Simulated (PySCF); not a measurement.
# C5H2F3O3 at 2 levels of theory: results, times and hardware

C5H2F3O3 (SMILES [O-]c1occc1OC(F)(F)F) has 13 atoms, and is taken here with a charge of −1 and with spin multiplicity 1. A TDDFT calculation at the PBE0/def2-SVPD level (254 basis functions) needed 78 s in PySCF, on 1 thread of an Arm Neoverse V2. Every run below took under five minutes.

Neighbour distances: C–F 1.35 to 1.37 Å, C–O 1.23 to 1.44 Å, C–C 1.35 to 1.41 Å, C–H 1.07 Å. TDDFT calculations with polarisability, computed with PySCF 2.14.0 (with in-house routines). Settings: def2-SVPD (254 functions); density fitting. Each one ran with 1 thread of an Arm Neoverse V2.
- CAM-B3LYP (6 singlets; continuum solvent, dichloromethane): 75 s; lowest singlet excitation 4.62 eV, HOMO–LUMO gap 7.33 eV
- PBE0 (6 singlets and 2 triplets): 78 s; lowest singlet excitation 3.80 eV, HOMO–LUMO gap 4.75 eV

No ratio is drawn from the two times, since the runs differ in settings.

Times are wall-clock times, each measured once on a host shared with other jobs, which makes it rough. The results hold for the settings shown, and need not be converged.
